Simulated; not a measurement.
# The cost of calculations on C6H8O

C6H8O (SMILES CC1=CCC(O)=C1) has 15 atoms, and is taken here as neutral and with spin multiplicity 1. A run at the CCSD(T)/def2-SVP level (138 basis functions) needed 81 s, on 2 threads of an Intel Xeon at 2.5 GHz (Skylake/Cascade Lake).

Neighbour distances: C–O 1.35 Å, C–C 1.36 to 1.51 Å, O–H 0.97 Å, C–H 1.09 to 1.11 Å. Single points, computed with an electronic-structure code. Each one ran with 2 threads of an Intel Xeon at 2.5 GHz (Skylake/Cascade Lake).

| Method | Basis | Energy (hartree) | Correlation energy (hartree) | Wall time | Notes |
| --- | --- | --- | --- | --- | --- |
| MP2 | def2-TZVPP (329 functions) | −308.02207 | −1.21189 | 43 s | 7 frozen orbitals |
| CCSD(T) | def2-SVP (138 functions) | −307.54758 | −1.08165 | 81 s | 7 frozen orbitals |

No ratio is drawn from the two times, since the runs differ in settings.

Another geometry was used too. Neighbour distances: C–O 1.36 Å, C–C 1.34 to 1.50 Å, O–H 0.96 Å, C–H 1.07 to 1.09 Å. Single point, run with an electronic-structure code. Settings: def2-SVP (138 functions); no search from other starts. r²SCAN-D4 took 5.7 s on 2 threads of an Intel Xeon at 2.5 GHz (Skylake/Cascade Lake). Result: energy −308.23949 hartree, HOMO–LUMO gap 4.00 eV.

The CCSD(T)/def2-SVP run was launched with `dft run input.yaml --threads 2 --pin off --max-ram 5220MiB --events-out events.jsonl --progress --plain --runs-dir runs`.

Times are wall-clock times, each measured once on a shared host, where other jobs can slow it. The times of the program are those of a development build of December 2026. Unless noted, its times include a search for a lower state from other starts. Results belong to these settings; their convergence is not shown here.
